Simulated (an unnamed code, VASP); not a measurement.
# Rb3RhF6: results and run times by method

The system is a crystal of composition Rb3RhF6. A relaxation of cell and atoms at the r²SCAN+rVV10 level (10 atoms, 4×4×4 k mesh) took 3.8 h in VASP, with 1 MPI rank on an Intel Xeon (Emerald Rapids).

Starting cell: 10 atoms, space group R-3, edges of 6.265 Å, angles of 63°, 18.55 Å³ per atom. Relaxation of cell and atoms, computed with VASP 6.6.1. Settings: plane waves to 660 eV with PAW (F, Rb_sv, Rh_pv); a 4×4×4 k mesh; no spin polarisation. r²SCAN+rVV10 took 3.8 h with 1 MPI rank on an Intel Xeon (Emerald Rapids). Result: relaxed volume 18.23 Å³/atom, gap 2.80 eV.

The time of r²SCAN+rVV10 includes a first relaxation with PBE, which took 27 min.

Starting cell: 10 atoms, space group R3, edges of 6.688 Å, angles of 55.5°, 18.92 Å³ per atom. Relaxation of cell and atoms, run with the unnamed code. Settings: plane waves to 420 eV with PAW; a 4×4×4 k mesh; no spin polarisation; PBEsol. Result: relaxed volume 18.55 Å³/atom, gap 2.17 eV.

Each step of the r²SCAN+rVV10 run was launched with `mpirun -np 1 vasp_std > vasp.out`.

Times are wall-clock times, each measured once on a host shared with other jobs, which makes it rough. Gaps are read on the k mesh, which can miss the band edges. The results hold for the settings shown, and need not be converged.
